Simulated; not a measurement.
# Timings for CuSi26C27: PBE, HSE06 and more

The system is a supercell of composition CuSi26C27 with a charge of −1 per cell. A run at the HSE06 level (54 atoms, 1×1×1 shifted k mesh) took 1.7 min, on 8 threads of an AMD EPYC 7R43 (Zen 3), building on an earlier run. Every run below took under five minutes.

Cell: 54 atoms, edges of 9.291 Å, angles of 60°, 10.50 Å³ per atom. Single points with forces, run with an electronic-structure code. Settings: spin-polarised; total moment held. Hardware for each run: 8 threads of an AMD EPYC 7R43 (Zen 3).

| Method | Basis | k mesh | Gap (eV) | Largest force (eV/Å) | Net moment (μB) | Wall time | Notes |
| --- | --- | --- | --- | --- | --- | --- | --- |
| PBE | PAW (an earlier set), 420 eV | 2×2×2 shifted | 0.11 | 0.005 | 2.00 | 14 s | started from an earlier run; also populations, field gradients and analysis of states |
| r²SCAN | PAW (an earlier set), 500 eV | 2×2×2 shifted | 0.11 | 0.042 | 2.00 | 51 s |  |
| HSE06 | PAW (an earlier set), 420 eV | 1×1×1 shifted | – | 0.835 | – | 1.7 min | started from an earlier run; also populations, field gradients and analysis of states |

No ratio to PBE is drawn for r²SCAN or HSE06, since the runs differ in settings. At one k point in this cell, the results of HSE06 may be off.

The HSE06 run was launched with `dft run input.yaml --threads 8 --pin off --max-ram 18841MiB --backend cpu --events-out ev --progress --plain --runs-dir out`.

Each time is the wall time of a single run on a host shared with other jobs, which makes it rough. The program was a development build of December 2026, and later builds may differ in speed. With spin, its times can include a search for a lower state. Gaps lie between the cell's highest filled and lowest empty level on the k mesh. The 1×1×1 mesh is coarse, and a denser one would cost more. The results hold for the settings shown, and need not be converged.
